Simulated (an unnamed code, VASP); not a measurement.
# OsSb2: results and run times by method

The system is a crystal of composition OsSb2. A relaxation of cell and atoms at the r²SCAN+rVV10 level (6 atoms, 6×6×4 k mesh) finished in 39 min in VASP, with 1 MPI rank on an Intel Xeon.

Starting cell: 6 atoms, space group P6_3/mmc, edges of 4.727, 4.727 and 6.193 Å, angles of 90°, 90° and 120°, 19.97 Å³ per atom. Relaxation of cell and atoms, computed with VASP 6.6.1. Settings: plane waves to 660 eV with PAW (Os, Sb); a 6×6×4 k mesh; no spin polarisation. r²SCAN+rVV10 took 39 min with 1 MPI rank on an Intel Xeon. Result: relaxed volume 20.21 Å³/atom, no gap.

The time of r²SCAN+rVV10 includes a first relaxation with PBE, which took 7.3 min.

Starting cell: 6 atoms, space group P6_3/mmc, edges of 3.471, 3.471 and 15.428 Å, angles of 90°, 90° and 120°, 26.82 Å³ per atom. Relaxation of cell and atoms, run with the unnamed code. Settings: plane waves to 420 eV with PAW; a 5×5×1 k mesh; no spin polarisation. PBE result: relaxed volume 24.57 Å³/atom, no gap.

Each step of the r²SCAN+rVV10 run was launched with `mpirun -np 1 vasp_std > vasp.out`.

Times are wall-clock times, each measured once on a shared host, where other jobs can slow it. The unnamed code was a development build of December 2026. Results belong to these settings; their convergence is not shown here.
